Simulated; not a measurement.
# BSi2H2F: results and run times by method

BSi2H2F (SMILES F[Si]1=[SiH]B1) has 6 atoms, and is taken here as neutral and with spin multiplicity 3, which need not be its ground state. A run at the PBE0/def2-TZVPD level (181 basis functions) took 32 s, on 1 thread of an Intel Xeon Platinum 8488C (Sapphire Rapids). Every run below took under a minute.

Neighbour distances include: Si–Si 2.12 Å, Si–F 1.62 Å, B–Si 1.91 to 1.96 Å, Si–H 1.50 Å. Single point, run with an electronic-structure code. Settings: def2-TZVPD (181 functions); unrestricted. PBE0 took 32 s on 1 thread of an Intel Xeon Platinum 8488C (Sapphire Rapids). Result: energy −704.42965 hartree.

Another geometry was used too. Neighbour distances include: Si–Si 2.23 Å, Si–F 1.66 Å, B–Si 1.89 to 1.91 Å, Si–H 1.49 Å. Single point, computed with an electronic-structure code. Settings: def2-SVP (74 functions); unrestricted; no search from other starts. r²SCAN-D4 took 4.8 s on 1 thread of an Intel Xeon Platinum 8488C (Sapphire Rapids). Result: energy −704.33620 hartree.

The PBE0/def2-TZVPD run was launched with `dft run input.yaml --threads 1 --pin off --max-ram 2610MiB --events-out events.jsonl --progress --plain --runs-dir runs`.

Each time is the wall time of a single run on a host shared with other jobs, which makes it rough. The program was a development build of December 2026, and later builds may differ in speed. Unless noted, its times include a search for a lower state from other starts. The results hold for the settings shown, and need not be converged.
